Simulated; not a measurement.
# The cost of calculations on SiNH3O

SiNH3O has 6 atoms, and is taken here with a charge of −1 and with spin multiplicity 2. A run at the r²SCAN-D4/def2-SVPD level (91 basis functions) took 2.6 s, on 2 threads of an Arm Neoverse V2. Every run below took under ten seconds.

Neighbour distances: Si–O 1.71 Å, Si–N 1.65 Å, Si–H 1.50 to 1.51 Å, O–H 0.95 Å. Single points, run with an electronic-structure code. Settings: unrestricted. Each one ran with 2 threads of an Arm Neoverse V2.

| Method | Basis | Energy (hartree) | Wall time | Notes |
| --- | --- | --- | --- | --- |
| r²SCAN-D4 | def2-SVPD (91 functions) | −420.98738 | 2.6 s | no search from other starts |
| HF | STO-3G (22 functions) | −414.67181 | 0.12 s |  |

No cost ratio is given, since the runs differ in settings.

The r²SCAN-D4/def2-SVPD run was launched with `dft run input.yaml --threads 2 --pin off --max-ram 4350MiB --events-out events.jsonl --progress --plain --runs-dir runs`.

Times are wall-clock times, each measured once on a host shared with other jobs, which makes it rough. The times of the program are those of a development build of December 2026. Unless noted, its times include a search for a lower state from other starts. The results hold for the settings shown, and need not be converged.
